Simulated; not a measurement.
# How long does HSE06 take for Ga3Bi2Sb?

The system is a crystal of composition Ga3Bi2Sb. A run at the HSE06 level (6 atoms, 4×4×4 k mesh) needed 2.0 min, on 4 threads of an Arm Neoverse V1. Every run below took under five minutes.

Cell: 6 atoms, space group I-4m2, edges of 9.925 Å, angles of 154.2°, 154.2° and 36.9°, 30.93 Å³ per atom. Single points with forces and stress, computed with an electronic-structure code. Settings: no spin polarisation.

| Method | Basis | k mesh | Gap (eV) | Pressure (GPa) | Largest force (eV/Å) | Wall time | Hardware |
| --- | --- | --- | --- | --- | --- | --- | --- |
| PBE | PAW, 420 eV | 6×6×6 | none | 1.9 | 0.019 | 6.7 s | 4 threads, Arm Neoverse V1 |
| r²SCAN | PAW, 500 eV | 6×6×6 | none | 0.0 | 0.002 | 27 s | 2 threads, Arm Neoverse V2 |
| HSE06 | PAW, 420 eV | 4×4×4 | 0.02 | 0.3 | 0.028 | 2.0 min | 4 threads, Arm Neoverse V1 |

No ratio to PBE is drawn for r²SCAN or HSE06, since the runs differ in hardware or settings.

The HSE06 run was launched with `dft run input.yaml --threads 4 --pin off --max-ram 4608MiB --backend cpu --events-out ev --progress --plain --runs-dir out`.

Times are wall-clock times, each measured once on a shared host, where other jobs can slow it. The program was a development build of December 2026, and later builds may differ in speed. Gaps are read on the k mesh, which can miss the band edges. The results hold for the settings shown, and need not be converged.
